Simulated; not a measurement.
# How long does CCSD(T) take for AlSiPH5?

AlSiPH5 (SMILES [Al][PH2+][SiH3]) has 8 atoms, and is taken here with a charge of +1 and with spin multiplicity 1. A run at the CCSD(T)/def2-TZVP level (141 basis functions) took 21 s, on 1 thread of an Intel Xeon at 2.5 GHz (Skylake/Cascade Lake).

Neighbour distances: Si–P 2.30 Å, Al–P 2.76 Å, P–H 1.42 Å, Si–H 1.48 Å. Single points, run with an electronic-structure code. Hardware for each run: 1 thread of an Intel Xeon at 2.5 GHz (Skylake/Cascade Lake).

| Method | Basis | Energy (hartree) | Correlation energy (hartree) | HOMO–LUMO gap (eV) | Wall time | Notes |
| --- | --- | --- | --- | --- | --- | --- |
| PBE0 | def2-TZVPD (174 functions) | −875.67456 | – | 4.88 | 13 s | also forces |
| CCSD(T) | def2-TZVP (141 functions) | −874.68045 | −0.38054 | – | 21 s | 15 frozen orbitals |

No cost ratio is given, since the runs differ in settings.

Another geometry was used too. Neighbour distances: Si–P 2.36 Å, Al–P 2.41 Å, P–H 1.40 to 1.41 Å, Si–H 1.46 Å. Single point, computed with an electronic-structure code. Settings: def2-SVP (79 functions); no search from other starts. r²SCAN-D4 took 3.6 s on 1 thread of an Intel Xeon at 2.5 GHz (Skylake/Cascade Lake). Result: energy −875.63880 hartree, HOMO–LUMO gap 3.70 eV.

The CCSD(T)/def2-TZVP run was launched with `dft run input.yaml --threads 1 --pin off --max-ram 2610MiB --events-out events.jsonl --progress --plain --runs-dir runs`.

Times are wall-clock times, each measured once on a host shared with other jobs, which makes it rough. The times of the program are those of a development build of December 2026. Unless noted, its times include a search for a lower state from other starts. Results belong to these settings; their convergence is not shown here.
